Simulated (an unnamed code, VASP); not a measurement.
# TlSn: results and run times by method

The system is a crystal of composition TlSn. A run at the r²SCAN level (2 atoms, 5×5×5 k mesh) needed 37 s in VASP, with 1 MPI rank on an Intel Xeon.

Starting cell: 2 atoms, space group F-43m, edges of 4.427 Å, angles of 60°, 30.68 Å³ per atom. Relaxation of cell and atoms, computed with the unnamed code. Settings: plane waves to 420 eV with PAW; a 5×5×5 k mesh; no spin polarisation; PBE. Result: relaxed volume 39.01 Å³/atom, no gap.

Another cell: 2 atoms, space group F-43m, edges of 4.641 Å, angles of 60°, 35.34 Å³ per atom. Single point with fields on a grid, run with VASP 6.6.1. Settings: plane waves to 550 eV with PAW (Sn_d, Tl_d); a 5×5×5 k mesh; no spin polarisation. r²SCAN took 37 s with 1 MPI rank on an Intel Xeon. Result: no gap, pressure 1.5 GPa.

The time of r²SCAN includes a first step with PBE, which took 9.8 s.

Each step of the r²SCAN run was launched with `mpirun -np 1 vasp_std > vasp.out`.

Times are wall-clock times, each measured once on a host shared with other jobs, which makes it rough. The unnamed code was a development build of December 2026. The results hold for the settings shown, and need not be converged.
